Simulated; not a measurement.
# C3H7BSi at 2 levels of theory: results, times and hardware

C3H7BSi (SMILES C=C1[SiH2]B1C) has 12 atoms, and is taken here as neutral and with spin multiplicity 1. A geometry optimisation at the PBE0-D4/def2-TZVP level (203 basis functions) took 69 s, on 4 threads of an Arm Neoverse V1. Every run below took under five minutes.

Neighbour distances at the start include: Si–C 2.04 Å, B–Si 1.96 Å, C–C 1.35 Å, B–C 1.45 to 1.57 Å. Geometry optimisation, computed with an electronic-structure code. Settings: def2-TZVP (203 functions). PBE0-D4 took 69 s on 4 threads of an Arm Neoverse V1. Result: energy −432.57395 hartree, dipole 0.87 D.

Neighbour distances at the start include: Si–C 1.78 Å, B–Si 1.76 Å, C–C 1.29 Å, B–C 1.63 to 1.67 Å. Geometry optimisation, run with an electronic-structure code. Settings: def2-SVP (109 functions). PBE-D4 took 37 s on 4 threads of an Arm Neoverse V1. Result: energy −432.24623 hartree, dipole 0.41 D.

The PBE0-D4/def2-TZVP run was launched with `dft run in.yaml --threads 4 --pin off --events-out ev --progress --plain --max-ram 10444MiB`.

Each time is the wall time of a single run on a host shared with other jobs, which makes it rough. The times of the program are those of a development build of December 2026. Unless noted, its times include a search for a lower state from other starts. Results belong to these settings; their convergence is not shown here.
